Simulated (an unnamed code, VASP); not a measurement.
BaZnSn at 3 levels of theory: results, times and hardware

The system is a crystal of composition BaZnSn.

Starting cell: 6 atoms, space group P6_3/mmc, edges of 4.700, 4.700 and 9.994 Å, angles of 90°, 90° and 120°, 31.87 Å³ per atom. Relaxations of cell and atoms, computed with the unnamed code. Settings: no spin polarisation.

Method  Basis        k mesh   Relaxed volume (Å³/atom)  Gap (eV)  Wall time  Hardware
PBE     PAW, 420 eV  12×12×4  32.25                     none      1.7 min    1 thread, Arm Neoverse V1
r²SCAN  PAW, 500 eV  9×9×4    31.70                     none      87 s       1 thread, Intel Xeon Platinum 8488C (Sapphire Rapids)

No cost ratio is given, since the runs differ in hardware and settings.

Another cell: 6 atoms, space group P6_3/mmc, edges of 4.655, 4.655 and 9.307 Å, angles of 90°, 90° and 120°, 29.11 Å³ per atom. Single point with forces, stress and fields on a grid, run with VASP 6.6.1. Settings: plane waves to 400 eV with PAW (Ba_sv, Sn_d, Zn); a 3×3×1 k mesh; no spin polarisation; HSE06 with 1 MPI rank on an Intel Xeon 6975P-C (Granite Rapids). Result: pressure 3.9 GPa.

Each step of the HSE06 run was launched with:
    mpirun -np 1 vasp_std > vasp.out

Each time is the wall time of a single run on a shared host, where other jobs can slow it. The unnamed code was a development build of December 2026, and later builds may differ in speed. The results hold for the settings shown, and need not be converged.
